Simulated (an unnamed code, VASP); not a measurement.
# Timings for Ba8Ti8AsO23: r²SCAN and HSE06

The system is a supercell of composition Ba8Ti8AsO23 with a charge of −1 per cell. A run at the HSE06 level (40 atoms, 1×1×1 shifted k mesh) took 92 s in the unnamed code, on 7 threads of an Arm Neoverse V2.

Cell: 40 atoms, edges of 7.940 Å, angles of 90°, 12.52 Å³ per atom. Single points with forces, populations and analysis of states, computed with the unnamed code. Settings: a 1×1×1 shifted k mesh; no spin polarisation; symmetry off. Each one ran with 7 threads of an Arm Neoverse V2.

| Method | Basis | Gap (eV) | Largest force (eV/Å) | Wall time |
| --- | --- | --- | --- | --- |
| r²SCAN | PAW, 500 eV | 0.98 | 0.213 | 16 s |
| HSE06 | PAW, 420 eV | 1.76 | 0.445 | 92 s |

No cost ratio is given, since the runs differ in settings.

Another structure of this composition: 40 atoms, edges of 8.012 Å, angles of 90°, 12.86 Å³ per atom. Single point with forces, stress and field gradients, run with VASP 6.6.1. Settings: plane waves to 580 eV with PAW (As, Ba_sv, O, Ti_sv); a 3×3×3 k mesh; no spin polarisation. r²SCAN result: largest force 0.265 eV/Å.

The HSE06 run was launched with `dft run in.yaml --threads 7 --pin off --max-ram 13300MiB --runs-dir r --events-out ev --progress --plain`.

Times are wall-clock times, each measured once on a host shared with other jobs, which makes it rough. The unnamed code was a development build of December 2026, and later builds may differ in speed. Gaps lie between the cell's highest filled and lowest empty level on the k mesh. The 1×1×1 mesh is coarse, and a denser one would cost more. The results hold for the settings shown, and need not be converged.
